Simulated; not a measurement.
# The cost of calculations on Cs3F2

Cs3F2 has 5 atoms, and is taken here as neutral and with spin multiplicity 4, which need not be its ground state. A run at the CCSD(T)/def2-SVP level (100 basis functions) needed 46 s, on 4 threads of an Arm Neoverse V1, building on an earlier run. Every run below took under a minute.

Neighbour distances: Cs–Cs 4.76 to 5.48 Å, Cs–F 2.81 to 2.95 Å. Single points, run with an electronic-structure code. Settings: unrestricted; no search from other starts; core potential; started from an earlier run. Hardware for each run: 4 threads of an Arm Neoverse V1.

| Method | Basis | Energy (hartree) | Correlation energy (hartree) | Wall time | Notes |
| --- | --- | --- | --- | --- | --- |
| PBE-D4 | def2-TZVP (149 functions) | −260.08243 | – | 4.7 s |  |
| r²SCAN-D4 | def2-TZVP (149 functions) | −260.19202 | – | 11 s |  |
| B3LYP-D4 | def2-TZVP (149 functions) | −260.26597 | – | 12 s |  |
| HSE06-D4 | def2-TZVP (149 functions) | −260.03239 | – | 6.5 s |  |
| PBE0-D4 | def2-TZVP (149 functions) | −260.04409 | – | 5.5 s |  |
| MP2 | def2-TZVP (149 functions) | −259.33949 | −0.79827 | 2.5 s | 2 frozen orbitals |
| RPA@PBE | def2-TZVP (149 functions) | −259.76911 | −1.29281 | 6.5 s | 2 frozen orbitals |
| CCSD(T) | def2-SVP (100 functions) | −258.80884 | −0.51904 | 46 s | 2 frozen orbitals |

No ratio to PBE-D4/def2-TZVP is drawn for the higher levels, because of different settings or a start from an earlier run.

The CCSD(T)/def2-SVP run was launched with `dft run in.yaml --threads 4 --pin off --events-out ev --progress --plain --max-ram 3916MiB`.

Times are wall-clock times, each measured once on a host shared with other jobs, which makes it rough. The program was a development build of December 2026, and later builds may differ in speed. The results hold for the settings shown, and need not be converged.
